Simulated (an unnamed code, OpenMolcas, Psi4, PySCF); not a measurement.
Timings for BBr2Cl: PBE, CCSD(T) and more

BBr2Cl (SMILES ClB(Br)Br) has 4 atoms, and is taken here as neutral and with spin multiplicity 1.

Neighbour distances: B–Br 1.90 Å, B–Cl 1.73 Å. Single points, run with PySCF 2.14.0.

Method      Basis                   Energy (hartree)  Correlation energy (hartree)  HOMO–LUMO gap (eV)  Dipole (D)  Wall time  Hardware                                             Notes
PBE         6-31G* (96 functions)   −5631.83585       –                             4.33                0.03        20 s       1 thread, Intel Xeon Platinum 8259CL (Cascade Lake)
revPBE      6-31G* (96 functions)   −5632.30287       –                             4.37                0.04        19 s       1 thread, Intel Xeon Platinum 8259CL (Cascade Lake)
TPSS        6-31G* (96 functions)   −5632.67746       –                             4.54                0.03        25 s       1 thread, Intel Xeon Platinum 8259CL (Cascade Lake)
r²SCAN      6-31G* (96 functions)   −5632.74643       –                             4.88                0.04        26 s       1 thread, Intel Xeon Platinum 8259CL (Cascade Lake)
HF          3-21G (66 functions)    −5602.02217       –                             12.90               0.58        1.4 s      1 thread, Intel Xeon Platinum 8259CL (Cascade Lake)
B3LYP       6-31G* (96 functions)   −5632.89950       –                             6.07                0.03        17 s       1 thread, Intel Xeon Platinum 8259CL (Cascade Lake)
BHLYP       6-31G* (96 functions)   −5632.79970       –                             8.70                0.05        18 s       1 thread, Intel Xeon Platinum 8259CL (Cascade Lake)
PBE0        6-31G* (96 functions)   −5632.05626       –                             6.49                0.05        17 s       1 thread, Intel Xeon Platinum 8259CL (Cascade Lake)
B2PLYP      6-31G* (96 functions)   −5631.86992       –                             –                   –           19 s       1 thread, Intel Xeon Platinum 8259CL (Cascade Lake)  24 frozen orbitals
MP2         6-31G (76 functions)    −5628.75410       −0.43359                      –                   –           20 s       1 thread, Arm Neoverse V2                            24 frozen orbitals; also forces
G₀W₀@SVWN5  cc-pVDZ (86 functions)  –                 –                             10.22               –           11 s       1 thread, Intel Xeon at 2.7 GHz
CCSD(T)     6-31G* (96 functions)   −5629.21697       −0.73955                      –                   –           44 s       1 thread, Intel Xeon Platinum 8259CL (Cascade Lake)  24 frozen orbitals

With matching settings and hardware, PBE0/6-31G* took about 0.85 times as long as PBE/6-31G*, B2PLYP/6-31G* about as long and CCSD(T)/6-31G* about 2.2 times. A ratio under one can come from fewer iterations or a quieter host. No ratio to PBE/6-31G* is drawn for MP2/6-31G or G₀W₀@SVWN5/cc-pVDZ, since the runs differ in hardware and settings. The GW gap is that between quasiparticle levels.

Neighbour distances: B–Br 1.90 Å, B–Cl 1.73 Å. Single points, computed with the unnamed code. Each run used 4 threads of an Arm Neoverse V2.

Method     Basis                       Energy (hartree)  Correlation energy (hartree)  HOMO–LUMO gap (eV)  Notes
revPBE-D4  def2-TZVPP (169 functions)  −5632.97357       –                             4.36
B97M-V     def2-TZVPP (169 functions)  −5632.46251       –                             5.12
HSE06-D4   def2-TZVPP (169 functions)  −5632.71869       –                             5.70
PBE-QIDH   def2-TZVPP (169 functions)  −5632.01048       –                             –                   24 frozen orbitals
MP2        def2-QZVPP (305 functions)  −5630.75609       −1.49786                      –                   24 frozen orbitals
RPA@PBE    def2-TZVPP (169 functions)  −5630.36336       −1.27019                      –                   24 frozen orbitals
CCSD(T)    def2-TZVPP (169 functions)  −5630.03865       −0.89228                      –                   24 frozen orbitals

Neighbour distances: B–Br 1.90 Å, B–Cl 1.73 Å. Single points, computed with Psi4 1.11. Settings: 6-31G* (96 functions). Each run used 1 thread of an Intel Xeon at 2.5 GHz (Skylake/Cascade Lake).

Method      Energy (hartree)  Correlation energy (hartree)  HOMO–LUMO gap (eV)  Dipole (D)  Notes
BLYP        −5632.86131       –                             4.34                0.01        also forces
M06-L       −5632.62380       –                             4.79                0.25        also forces
HF          −5628.47742       –                             13.16               0.06
TPSSh       −5632.68222       –                             5.38                0.03        also forces
DSD-PBEP86  −5630.71028       –                             –                   –           24 frozen orbitals; density fitting for correlation
MP2         −5629.18931       −0.71189                      –                   –           24 frozen orbitals
MP3         −5629.19252       −0.71509                      –                   –           24 frozen orbitals
CCSD(T)     −5629.21697       −0.73955                      –                   –           24 frozen orbitals

MP2 gives 96 % of the correlation energy of CCSD(T).

The geometry is the same as just above. Single points, computed with OpenMolcas 26.06. Settings: 6-31G* (96 functions). Each one ran with 1 thread of an Arm Neoverse V1.

Method   Energy (hartree)  Correlation energy (hartree)  HOMO–LUMO gap (eV)  Dipole (D)  Notes
PBE      −5631.83584       –                             4.33                0.03        also forces
r²SCAN   −5632.74658       –                             4.88                0.04        also forces
HF       −5628.47742       –                             13.16               0.06        also forces
B3LYP    −5632.89949       –                             6.07                0.03        also forces
B2PLYP   −5631.86992       –                             –                   –           24 frozen orbitals
MP2      −5629.18931       −0.71189                      –                   –           24 frozen orbitals
CCSD(T)  −5629.21697       −0.73955                      –                   –           24 frozen orbitals; Cholesky decomposition

The CCSD(T)/def2-TZVPP run was launched with:
    dft run in.yaml --threads 4 --pin off --events-out ev --progress --plain --max-ram 10444MiB

Times are wall-clock times, each measured once on a shared host, where other jobs can slow it. The results hold for the settings shown, and need not be converged.
